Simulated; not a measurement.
# What PBE and PBE0 cost for W7Si2

W7Si2 has 9 atoms, and is taken here as neutral and with spin multiplicity 1. A run at the PBE0-D4/def2-TZVP level (354 basis functions) finished in 32 s, on 4 threads of an Arm Neoverse V2, building on an earlier run. Every run below took under a minute.

Neighbour distances: W–W 2.37 to 3.83 Å, W–Si 2.45 to 2.86 Å, Si–Si 2.44 Å. Single points, computed with an electronic-structure code. Settings: def2-TZVP (354 functions); no search from other starts; core potential; started from an earlier run. Each one ran with 4 threads of an Arm Neoverse V2.

| Method | Energy (hartree) | HOMO–LUMO gap (eV) | Dipole (D) | Wall time | Notes |
| --- | --- | --- | --- | --- | --- |
| PBE-D4 | −1048.80441 | 0.37 | 6.27 | 18 s | also forces |
| r²SCAN-D4 | −1048.87697 | 0.55 | – | 34 s |  |
| PBE0-D4 | −1048.35132 | 1.57 | – | 32 s |  |

No ratio to PBE-D4 is drawn for r²SCAN-D4 or PBE0-D4, since the runs differ in settings.

The PBE0-D4 run was launched with `dft run in.yaml --threads 4 --pin off --events-out ev --progress --plain --max-ram 6963MiB`.

Times are wall-clock times, each measured once on a host shared with other jobs, which makes it rough. The times of the program are those of a development build of December 2026. Results belong to these settings; their convergence is not shown here.
